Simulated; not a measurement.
# Pb2SeS at 2 levels of theory: results, times and hardware

The system is a sheet of composition Pb2SeS. A run at the r²SCAN level (4 atoms, 6×6×1 k mesh) needed 3.6 min, on 1 thread of an Arm Neoverse V1. Every run below took under five minutes.

Cell: 4 atoms, edges of 4.335, 4.335 and 29.892 Å, angles of 90°. Single points with forces, stress, bands on a path, DOS, Bader charges, populations and fields on a grid, computed with an electronic-structure code. Settings: a 6×6×1 k mesh; no spin polarisation. Hardware for each run: 1 thread of an Arm Neoverse V1.
- PBE (plane waves to 420 eV with PAW): 2.0 min; gap 1.61 eV, largest force 0.004 eV/Å
- r²SCAN (plane waves to 500 eV with PAW): 3.6 min; gap 1.88 eV, largest force 0.207 eV/Å

No cost ratio is given, since the runs differ in settings.

The r²SCAN run was launched with `dft run input.yaml --threads 1 --pin off --max-ram 2560MiB --backend cpu --events-out ev --progress --plain --runs-dir out`.

Times are wall-clock times, each measured once on a host shared with other jobs, which makes it rough. The program was a development build of December 2026, and later builds may differ in speed. Gaps are read on the k mesh, which can miss the band edges. Results belong to these settings; their convergence is not shown here.
